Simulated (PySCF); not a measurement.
# Timings for C7H8: HF and B3LYP

C7H8 (SMILES C=C1C=CCC=C1) has 15 atoms, and is taken here as neutral and with spin multiplicity 3, which need not be its ground state. A run at the B3LYP/6-31G* level (114 basis functions) finished in 1.8 min in PySCF, on 1 thread of an Arm Neoverse V2. Every run below took under five minutes.

Neighbour distances: C–C 1.33 to 1.49 Å, C–H 1.08 to 1.10 Å. Single points, computed with PySCF 2.14.0. Settings: unrestricted. Hardware for each run: 1 thread of an Arm Neoverse V2.
- HF (3-21G, 79 functions): 1.7 s; energy −268.10628 hartree, dipole 0.26 D
- B3LYP (6-31G*, 114 functions): 1.8 min; energy −271.40022 hartree, dipole 0.62 D

No cost ratio is given, since the runs differ in settings. ⟨S²⟩ of the unrestricted determinant reaches 2.36, against 2.00 for a pure spin state.

The B3LYP/6-31G* run was launched with `OMP_NUM_THREADS=1 python calc.py`.

Each time is the wall time of a single run on a shared host, where other jobs can slow it. Results belong to these settings; their convergence is not shown here.
